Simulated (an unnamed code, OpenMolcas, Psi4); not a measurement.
# Timings for CH7AlSi: PBE, CCSD(T) and more

CH7AlSi (SMILES [CH3][AlH][SiH3]) has 10 atoms, and is taken here as neutral and with spin multiplicity 3, which need not be its ground state. A run at the CCSD(T)/cc-pVDZ level (85 basis functions) took 42 s in the unnamed code, on 1 thread of an Arm Neoverse V1.

Neighbour distances include: Al–Si 2.46 Å, Al–C 1.95 Å, Si–H 1.49 Å, Al–H 1.59 Å. Single points, run with the unnamed code. Settings: cc-pVDZ (85 functions); unrestricted. Hardware for each run: 1 thread of an Arm Neoverse V1.

| Method | Energy (hartree) | Correlation energy (hartree) | Wall time | Notes |
| --- | --- | --- | --- | --- |
| PBE | −573.72311 | – | 14 s |  |
| revPBE | −573.95956 | – | 14 s |  |
| r²SCAN | −573.99969 | – | 31 s |  |
| HF | −572.64255 | – | 5.1 s |  |
| B3LYP | −574.12290 | – | 18 s |  |
| ωB97M-V | −573.97836 | – | 2.8 min |  |
| ωB97X | −574.04532 | – | 71 s |  |
| B2PLYP | −573.76216 | – | 20 s | 11 frozen orbitals |
| MP2 | −572.95172 | −0.30917 | 5.1 s | 11 frozen orbitals |
| RPA@PBE | −573.23017 | −0.62586 | 22 s | 11 frozen orbitals |
| CCSD(T) | −573.02161 | −0.37907 | 42 s | 11 frozen orbitals |

No ratio to PBE is drawn for the higher levels, because of different settings or searches for a lower state. MP2 gives 82 % of the correlation energy of CCSD(T).

The geometry is the same as above. Single points, computed with Psi4 1.11. Settings: cc-pVDZ (85 functions); unrestricted.

| Method | Energy (hartree) | Correlation energy (hartree) | Dipole (D) | Hardware | Notes |
| --- | --- | --- | --- | --- | --- |
| PBE | −573.72311 | – | 1.62 | 1 thread, Intel Xeon Platinum 8175M (Skylake) |  |
| r²SCAN | −573.99964 | – | 1.77 | 1 thread, Intel Xeon Platinum 8559C (Emerald Rapids) | also forces |
| HF | −572.64255 | – | 2.36 | 1 thread, Intel Xeon 6975P-C (Granite Rapids) | also forces |
| B3LYP | −574.12290 | – | 1.75 | 1 thread, Intel Xeon 6975P-C (Granite Rapids) |  |
| DSD-PBEP86 | −573.39570 | – | – | 1 thread, Intel Xeon 6975P-C (Granite Rapids) | 11 frozen orbitals; density fitting for correlation |
| MP2 | −572.95172 | −0.30917 | – | 1 thread, Intel Xeon 6975P-C (Granite Rapids) | 11 frozen orbitals |
| MP3 | −572.99923 | −0.35668 | – | 1 thread, Intel Xeon 6975P-C (Granite Rapids) | 11 frozen orbitals |
| CCSD | −573.01126 | −0.36872 | – | 1 thread, Intel Xeon 6975P-C (Granite Rapids) | 11 frozen orbitals |

MP2 gives 84 % of the correlation energy of CCSD.

The geometry is the same as above. Single points, computed with OpenMolcas 26.06. Settings: cc-pVDZ (85 functions). Each run used 1 thread of an AMD EPYC 7R43 (Zen 3).

| Method | Energy (hartree) | Dipole (D) | Notes |
| --- | --- | --- | --- |
| PBE | −573.72311 | 1.62 | unrestricted |
| r²SCAN | −573.99973 | 1.77 | unrestricted |
| HF | −572.64255 | 2.36 | unrestricted |
| B3LYP | −574.12290 | 1.75 | unrestricted |
| CCSD(T) | −573.02158 | – | 11 frozen orbitals; restricted open-shell |

The CCSD(T) (unnamed code) run was launched with `dft run run.yaml --threads 1 --pin off --max-ram 3480MiB --events-out events.jsonl --progress --plain --runs-dir runs`.

Times are wall-clock times, each measured once on a host shared with other jobs, which makes it rough. The unnamed code was a development build of December 2026, and later builds may differ in speed. Unless noted, its times include a search for a lower state from other starts. The results hold for the settings shown, and need not be converged.
